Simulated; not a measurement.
# What PBE and CCSD(T) cost for Li6Al2

Li6Al2 has 8 atoms, and is taken here as neutral and with spin multiplicity 1. A run at the CCSD(T)/def2-TZVPP level (198 basis functions) took 15 s, on 4 threads of an Intel Xeon 6975P-C (Granite Rapids), building on an earlier run.

Neighbour distances: Al–Al 2.58 Å, Li–Al 2.59 to 3.07 Å, Li–Li 3.00 to 3.18 Å. No bond of normal length joins Li5Al2 and Li, which come within 3.22 Å. Single points, computed with an electronic-structure code. Settings: no search from other starts; started from an earlier run. Hardware for each run: 4 threads of an Intel Xeon 6975P-C (Granite Rapids).

| Method | Basis | Energy (hartree) | Correlation energy (hartree) | HOMO–LUMO gap (eV) | Dipole (D) | Wall time | Notes |
| --- | --- | --- | --- | --- | --- | --- | --- |
| PBE-D4 | def2-TZVP (158 functions) | −529.61475 | – | 0.55 | 2.00 | 1.1 s | also forces |
| revPBE-D4 | def2-TZVP (158 functions) | −529.91911 | – | 0.57 | – | 0.90 s |  |
| B97M-V | def2-TZVP (158 functions) | −530.03415 | – | 0.60 | – | 2.8 s |  |
| r²SCAN-D4 | def2-TZVP (158 functions) | −529.92140 | – | 0.66 | – | 1.6 s |  |
| PBE0-D4 | def2-TZVP (158 functions) | −529.67613 | – | 1.62 | – | 1.2 s |  |
| CCSD(T) | def2-TZVPP (198 functions) | −529.03526 | −0.51768 | – | – | 15 s | 10 frozen orbitals |

No ratio to PBE-D4/def2-TZVP is drawn for the higher levels, since the runs differ in settings.

The CCSD(T)/def2-TZVPP run was launched with `dft run in.yaml --threads 4 --pin off --events-out ev --progress --plain --max-ram 3916MiB`.

Each time is the wall time of a single run on a shared host, where other jobs can slow it. The times of the program are those of a development build of December 2026. Results belong to these settings; their convergence is not shown here.
